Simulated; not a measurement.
# Si3ClF: results and run times by method

Si3ClF (SMILES F[Si]1=[Si]=[Si]1Cl) has 5 atoms, and is taken here as neutral and with spin multiplicity 1. A run at the CCSD(T)/def2-SVP level (86 basis functions) needed 11 s, on 1 thread of an AMD EPYC (Zen 3). Every run below took under a minute.

Neighbour distances: Si–Cl 2.09 Å, Si–Si 2.15 to 2.36 Å, Si–F 1.64 Å. Single points, computed with an electronic-structure code. Each run used 1 thread of an AMD EPYC (Zen 3).

| Method | Basis | Energy (hartree) | Correlation energy (hartree) | HOMO–LUMO gap (eV) | Dipole (D) | Wall time | Notes |
| --- | --- | --- | --- | --- | --- | --- | --- |
| PBE0 | def2-TZVPD (215 functions) | −1428.02941 | – | 4.04 | 0.34 | 33 s | also forces |
| MP2 | def2-TZVPP (199 functions) | −1426.58078 | −0.75836 | – | – | 17 s | 21 frozen orbitals |
| CCSD(T) | def2-SVP (86 functions) | −1425.85954 | −0.63450 | – | – | 11 s | 21 frozen orbitals |

No ratio to PBE0/def2-TZVPD is drawn for MP2/def2-TZVPP or CCSD(T)/def2-SVP, since the runs differ in settings.

The CCSD(T)/def2-SVP run was launched with `dft run input.yaml --threads 1 --pin off --max-ram 2610MiB --events-out events.jsonl --progress --plain --runs-dir runs`.

Each time is the wall time of a single run on a host shared with other jobs, which makes it rough. The program was a development build of December 2026, and later builds may differ in speed. Unless noted, its times include a search for a lower state from other starts. The results hold for the settings shown, and need not be converged.
